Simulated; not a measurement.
# What PBEsol and HSE06 cost for Ga4BiAs3

The system is a crystal of composition Ga4BiAs3. A run at the HSE06 level (8 atoms, 6×6×4 k mesh) needed 23 min, on 4 threads of an Intel Xeon Platinum 8259CL (Cascade Lake).

Cell: 8 atoms, space group Cm, edges of 4.113, 7.131 and 7.149 Å, angles of 99.5°, 90° and 106.8°, 24.72 Å³ per atom. Single points with forces, stress and bands on a path, computed with an electronic-structure code. Settings: plane waves to 420 eV with PAW; no spin polarisation.

| Method | k mesh | Gap (eV) | Pressure (GPa) | Largest force (eV/Å) | Wall time | Hardware | Notes |
| --- | --- | --- | --- | --- | --- | --- | --- |
| PBEsol | 10×10×6 | none | 0.0 | 0.000 | 2.8 min | 4 threads, Intel Xeon at 2.7 GHz | also DOS and fields on a grid |
| HSE06 | 6×6×4 | none | 0.7 | 0.085 | 23 min | 4 threads, Intel Xeon Platinum 8259CL (Cascade Lake) |  |

No ratio is drawn from the two times, since the runs differ in hardware and settings.

The HSE06 run was launched with `dft run input.yaml --threads 4 --pin off --max-ram 10240MiB --backend cpu --events-out ev --progress --plain --runs-dir out`.

Each time is the wall time of a single run on a shared host, where other jobs can slow it. The program was a development build of December 2026, and later builds may differ in speed. Results belong to these settings; their convergence is not shown here.
